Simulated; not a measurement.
The cost of calculations on CH9NO2Si2

CH9NO2Si2 (SMILES CN([SiH2]O)[SiH2]O) has 15 atoms, and is taken here as neutral and with spin multiplicity 1. A run at the CCSD(T)/def2-TZVPP level (334 basis functions) took 7.0 s, on one NVIDIA H100 GPU and 2 threads of an AMD EPYC 7R13 (Zen 3). Every run below took under ten seconds.

Neighbour distances include: Si–O 1.64 to 1.66 Å, Si–N 1.72 to 1.73 Å, C–N 1.46 Å, Si–H 1.48 to 1.49 Å. Single points, computed with an electronic-structure code. Each run used one NVIDIA H100 GPU and 2 threads of an AMD EPYC 7R13 (Zen 3).

Method     Basis                       Energy (hartree)  Correlation energy (hartree)  HOMO–LUMO gap (eV)  Dipole (D)  Wall time  Notes
PBE-D4     def2-TZVPP (334 functions)  −827.39219        –                             5.18                2.78        2.5 s      also forces
r²SCAN-D4  def2-TZVPP (334 functions)  −827.79793        –                             5.94                2.87        2.7 s      also forces
B3LYP-D4   def2-TZVPP (334 functions)  −828.04753        –                             6.88                2.91        2.6 s      also forces
PBE0-D4    def2-TZVPP (334 functions)  −827.46441        –                             7.38                –           2.0 s
ωB97X-V    def2-TZVPP (334 functions)  −827.80818        –                             11.72               –           3.0 s
B2PLYP     def2-TZVPP (334 functions)  −827.55937        –                             –                   –           2.7 s      14 frozen orbitals
MP2        def2-QZVPP (638 functions)  −826.66440        −1.20128                      –                   –           3.9 s      14 frozen orbitals
CCSD(T)    def2-TZVPP (334 functions)  −826.64006        −1.20808                      –                   –           7.0 s      14 frozen orbitals

No ratio to PBE-D4/def2-TZVPP is drawn for the higher levels, because of different settings or a GPU on a shared host.

The CCSD(T)/def2-TZVPP run was launched with:
    dft run in.yaml --threads 2 --pin off --events-out ev --progress --plain --max-ram 22528MiB --backend cuda --devices 0, --max-vram 18GiB

Times are wall-clock times, each measured once on a host shared with other jobs, which makes it rough. Other jobs may have used the GPU too. The times of the program are those of a development build of December 2026. Unless noted, its times include a search for a lower state from other starts. The results hold for the settings shown, and need not be converged.
